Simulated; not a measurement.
The cost of calculations on C4H3CoGeO4

C4H3CoGeO4 has 13 atoms, and is taken here as neutral and with spin multiplicity 1. A run at the RPA@PBE/def2-SVP level (190 basis functions) finished in 6.0 s, on 4 threads of an AMD EPYC 7R43 (Zen 3), building on an earlier run. Every run below took under a minute.

Neighbour distances: Co–Ge 2.41 Å, Co–C 1.77 to 1.78 Å, C–O 1.15 Å, Ge–H 1.54 Å. Single points, computed with an electronic-structure code. Settings: no search from other starts; started from an earlier run. Each one ran with 4 threads of an AMD EPYC 7R43 (Zen 3).

Method     Basis                      Energy (hartree)  Correlation energy (hartree)  HOMO–LUMO gap (eV)  Wall time  Notes
PBE-D4     def2-SVP (190 functions)   −3913.23894       –                             3.96                2.5 s
r²SCAN-D4  def2-TZVP (359 functions)  −3914.98465       –                             4.24                11 s
PBE0-D4    def2-SVP (190 functions)   −3913.20078       –                             6.39                4.6 s
MP2        def2-SVP (190 functions)   −3910.61681       −2.17294                      –                   6.5 s      22 frozen orbitals
RPA@PBE    def2-SVP (190 functions)   −3911.25355       −3.00180                      –                   6.0 s      22 frozen orbitals

No ratio to PBE-D4/def2-SVP is drawn for the higher levels, because of different settings or a start from an earlier run.

The RPA@PBE/def2-SVP run was launched with:
    dft run in.yaml --threads 4 --pin off --events-out ev --progress --plain --max-ram 4787MiB

Times are wall-clock times, each measured once on a shared host, where other jobs can slow it. The times of the program are those of a development build of December 2026. The results hold for the settings shown, and need not be converged.
